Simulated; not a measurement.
# Timings for InB17N18: PBE, HSE06 and more

The system is a supercell of composition InB17N18 with a charge of +1 per cell. A run at the HSE06 level (36 atoms, 1×1×1 shifted k mesh) finished in 39 s, on one NVIDIA H100 GPU and 2 threads of an AMD EPYC 7R13 (Zen 3), building on an earlier run. Every run below took under a minute.

Cell: 36 atoms, edges of 7.465, 7.465 and 6.495 Å, angles of 90°, 90° and 120°, 8.71 Å³ per atom. Single points with forces, computed with an electronic-structure code. Settings: a 1×1×1 shifted k mesh; spin-polarised; total moment held. Each run used one NVIDIA H100 GPU and 2 threads of an AMD EPYC 7R13 (Zen 3).

| Method | Basis | Gap (eV) | Largest force (eV/Å) | Net moment (μB) | Wall time | Notes |
| --- | --- | --- | --- | --- | --- | --- |
| PBE | PAW (an earlier set), 550 eV | 0.48 | 0.029 | 1.00 | 4.6 s |  |
| r²SCAN | PAW (an earlier set), 500 eV | 0.65 | 0.219 | 1.00 | 4.2 s |  |
| HSE06 | PAW (an earlier set), 420 eV | 1.48 | 0.450 | 1.00 | 39 s | started from an earlier run; also populations, field gradients and analysis of states |

No ratio to PBE is drawn for r²SCAN or HSE06, since the runs differ in settings. At one k point in this cell, the results of HSE06 may be off.

Times are wall-clock times, each measured once on a host shared with other jobs, which makes it rough. Other jobs may have used the GPU too. The times of the program are those of a development build of December 2026. With spin, its times can include a search for a lower state. Gaps lie between the cell's highest filled and lowest empty level on the k mesh. The 1×1×1 mesh is coarse, and a denser one would cost more. The results hold for the settings shown, and need not be converged.
